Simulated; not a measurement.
# What PBE and CCSD(T) cost for C2H2FN

C2H2FN has 6 atoms, and is taken here with a charge of +1 and with spin multiplicity 2. A run at the CCSD(T)/def2-TZVPP level (152 basis functions) finished in 44 s, on 2 threads of an Intel Xeon 6975P-C (Granite Rapids). Every run below took under a minute.

Neighbour distances: C–F 1.28 Å, C–N 1.35 Å, C–C 1.19 Å, N–H 1.01 Å. Single points, computed with an electronic-structure code. Settings: unrestricted. Each run used 2 threads of an Intel Xeon 6975P-C (Granite Rapids).

| Method | Basis | Energy (hartree) | Correlation energy (hartree) | Wall time | Notes |
| --- | --- | --- | --- | --- | --- |
| PBE-D4 | def2-TZVPP (152 functions) | −231.41945 | – | 1.2 s |  |
| r²SCAN-D4 | def2-TZVPP (152 functions) | −231.54839 | – | 2.0 s |  |
| B3LYP-D4 | def2-TZVPP (152 functions) | −231.66858 | – | 1.7 s |  |
| PBE0-D4 | def2-TZVPP (152 functions) | −231.41313 | – | 1.6 s |  |
| ωB97M-V | def2-TZVPP (152 functions) | −231.58985 | – | 4.4 s |  |
| B2PLYP | def2-TZVPP (152 functions) | −231.49916 | – | 3.4 s | 4 frozen orbitals |
| MP2 | def2-QZVPP (288 functions) | −231.24105 | −0.76436 | 31 s | 4 frozen orbitals |
| CCSD(T) | def2-TZVPP (152 functions) | −231.22864 | −0.76159 | 44 s | 4 frozen orbitals |

No ratio to PBE-D4/def2-TZVPP is drawn for the higher levels, because of different settings or searches for a lower state.

The CCSD(T)/def2-TZVPP run was launched with `dft run in.yaml --threads 2 --pin off --events-out ev --progress --plain --max-ram 4352MiB`.

Times are wall-clock times, each measured once on a host shared with other jobs, which makes it rough. The program was a development build of December 2026, and later builds may differ in speed. Unless noted, its times include a search for a lower state from other starts. Results belong to these settings; their convergence is not shown here.
